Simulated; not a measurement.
Timings for TiGa62O96: PBE, HSE06 and more

The system is a supercell of composition TiGa62O96 with a charge of −2 per cell. A run at the HSE06 level (159 atoms, 1×1×1 k mesh) needed 33 s, on one NVIDIA H100 GPU and 4 threads of an AMD EPYC 7R13 (Zen 3). Every run below took under a minute.

Cell: 159 atoms, edges of 12.456, 12.333 and 11.754 Å, angles of 90°, 103.7° and 90°, 11.03 Å³ per atom. Single points with forces, run with an electronic-structure code. Settings: no spin polarisation. Hardware for each run: one NVIDIA H100 GPU and 4 threads of an AMD EPYC 7R13 (Zen 3).

Method  Basis                         k mesh         Gap (eV)  Largest force (eV/Å)  Wall time
PBE     PAW (an earlier set), 420 eV  1×1×1 shifted  2.25      0.029                 4.3 s
r²SCAN  PAW (an earlier set), 500 eV  1×1×1          2.05      0.405                 3.5 s
HSE06   PAW (an earlier set), 420 eV  1×1×1          3.15      0.779                 33 s

No ratio to PBE is drawn for r²SCAN or HSE06, since the runs differ in settings.

Each time is the wall time of a single run on a host shared with other jobs, which makes it rough. Other jobs may have used the GPU too. The times of the program are those of a development build of December 2026. Gaps lie between the cell's highest filled and lowest empty level on the k mesh. The results hold for the settings shown, and need not be converged.
